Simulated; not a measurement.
What PBE and PBE0 cost for Hf2O4

Hf2O4 has 6 atoms, and is taken here with a charge of −1 and with spin multiplicity 2. A run at the PBE0-D4/def2-TZVPD level (246 basis functions) needed 9.0 s, on 4 threads of an Arm Neoverse V2. Every run below took under a minute.

Neighbour distances: Hf–Hf 2.98 Å, Hf–O 1.78 to 1.98 Å. Single points, run with an electronic-structure code. Settings: def2-TZVPD (246 functions); unrestricted; no search from other starts; core potential. Each one ran with 4 threads of an Arm Neoverse V2.

Method     Energy (hartree)  Wall time  Notes
PBE-D4     −397.16798        5.5 s      started from an earlier run
r²SCAN-D4  −397.31868        13 s       started from an earlier run
PBE0-D4    −397.05359        9.0 s

No ratio to PBE-D4 is drawn for r²SCAN-D4 or PBE0-D4, because of different settings or a start from an earlier run. The highest filled level lies above zero in at least one run, where the extra charge is then held only by the finite basis.

The PBE0-D4 run was launched with:
    dft run in.yaml --threads 4 --pin off --events-out ev --progress --plain --max-ram 4787MiB

Times are wall-clock times, each measured once on a shared host, where other jobs can slow it. The times of the program are those of a development build of December 2026. The results hold for the settings shown, and need not be converged.
